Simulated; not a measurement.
CH4ISi at 6 levels of theory: results, times and hardware

CH4ISi has 7 atoms, and is taken here with a charge of +1 and with spin multiplicity 1. A run at the CCSD(T)/def2-TZVPP level (179 basis functions) needed 72 s, on 2 threads of an Arm Neoverse V2. Every run below took under five minutes.

Neighbour distances include: Si–I 2.96 Å, C–I 2.20 Å, Si–C 1.95 Å, I–H 1.62 Å. Single points, computed with an electronic-structure code. Settings: def2-TZVPP (179 functions); core potential. Each one ran with 2 threads of an Arm Neoverse V2.

Method     Energy (hartree)  Correlation energy (hartree)  HOMO–LUMO gap (eV)  Wall time  Notes
PBE-D4     −627.13107        –                             –                   2.1 s
r²SCAN-D4  −627.40048        –                             –                   4.5 s
B3LYP-D4   −627.46934        –                             –                   2.8 s
PBE0-D4    −627.18485        –                             3.79                3.1 s
ωB97M-V    −627.27604        –                             –                   11 s
CCSD(T)    −626.23816        −0.80618                      –                   72 s       10 frozen orbitals

At the same numerical settings on the same kind of machine, r²SCAN-D4 took about 2.1 times as long as PBE-D4, ωB97M-V about 5.0 times and CCSD(T) about 34 times.

The CCSD(T) run was launched with:
    dft run in.yaml --threads 2 --pin off --events-out ev --progress --plain --max-ram 4352MiB

Times are wall-clock times, each measured once on a shared host, where other jobs can slow it. The times of the program are those of a development build of December 2026. Unless noted, its times include a search for a lower state from other starts. Results belong to these settings; their convergence is not shown here.
